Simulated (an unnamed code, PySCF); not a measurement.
# C4H8F2SSi at 4 levels of theory: results, times and hardware

C4H8F2SSi (SMILES CS[SiH2]C(C)=C(F)F) has 16 atoms, and is taken here as neutral and with spin multiplicity 1. A run at the CCSD(T)/def2-SVP level (160 basis functions) needed 61 s in the unnamed code, on 4 threads of an Arm Neoverse V1.

Neighbour distances include: Si–S 2.15 Å, C–S 1.83 Å, Si–C 1.87 Å, C–F 1.32 Å. Single points, computed with the unnamed code. Hardware for each run: 4 threads of an Arm Neoverse V1.

| Method | Basis | Energy (hartree) | Correlation energy (hartree) | Wall time | Notes |
| --- | --- | --- | --- | --- | --- |
| MP2 | def2-TZVPP (382 functions) | −1043.10318 | −1.45813 | 14 s | 16 frozen orbitals |
| CCSD(T) | def2-SVP (160 functions) | −1042.22910 | −1.24912 | 61 s | 16 frozen orbitals |

No cost ratio is given, since the runs differ in settings.

Another geometry was used too. Neighbour distances include: Si–S 2.14 Å, C–S 1.82 Å, Si–C 1.88 Å, C–F 1.33 to 1.34 Å. NMR calculation with field gradients, run with PySCF 2.14.0 (with in-house routines). Settings: pcSseg-1 (190 functions); density fitting; PBE0. Result: mean C shielding 119.6 ppm, mean H shielding 28.96 ppm, HOMO–LUMO gap 7.00 eV.

Neighbour distances include: Si–S 2.14 Å, C–S 1.82 Å, Si–C 1.88 Å, C–F 1.33 to 1.34 Å. Single point, computed with the unnamed code. Settings: def2-SVP (160 functions); no search from other starts. r²SCAN-D4 took 2.6 s on 4 threads of an Arm Neoverse V1. Result: energy −1043.89788 hartree.

The CCSD(T)/def2-SVP run was launched with `dft run input.yaml --threads 4 --pin off --max-ram 7830MiB --events-out events.jsonl --progress --plain --runs-dir runs`.

Times are wall-clock times, each measured once on a shared host, where other jobs can slow it. The times of the unnamed code are those of a development build of December 2026. Unless noted, its times include a search for a lower state from other starts. The results hold for the settings shown, and need not be converged.
